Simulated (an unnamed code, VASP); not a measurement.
# LiPtBr3: results and run times by method

The system is a crystal of composition LiPtBr3. A relaxation of cell and atoms at the r²SCAN+rVV10 level (10 atoms, 4×4×4 k mesh) took 87 s in the unnamed code, on 4 threads of an Arm Neoverse V1.

Starting cell: 10 atoms, space group R3c, edges of 7.141 Å, angles of 55.6°, 23.10 Å³ per atom. Relaxation of cell and atoms, run with the unnamed code. Settings: plane waves to 500 eV with PAW; a 4×4×4 k mesh; no spin polarisation. r²SCAN+rVV10 took 87 s on 4 threads of an Arm Neoverse V1. Result: relaxed volume 23.22 Å³/atom, no gap.

The cell is the same as at the start above. Single point with forces and stress, run with VASP 6.6.1. Settings: plane waves to 750 eV with PAW (Br, Li_sv, Pt); a 4×4×4 k mesh; no spin polarisation; PBEsol. Result: no gap, pressure 0.0 GPa, largest force 0.007 eV/Å.

The r²SCAN+rVV10 run was launched with `dft run input.yaml --threads 4 --pin off --max-ram 4608MiB --backend cpu --events-out ev --progress --plain --runs-dir out`.

Times are wall-clock times, each measured once on a shared host, where other jobs can slow it. The unnamed code was a development build of December 2026, and later builds may differ in speed. The results hold for the settings shown, and need not be converged.
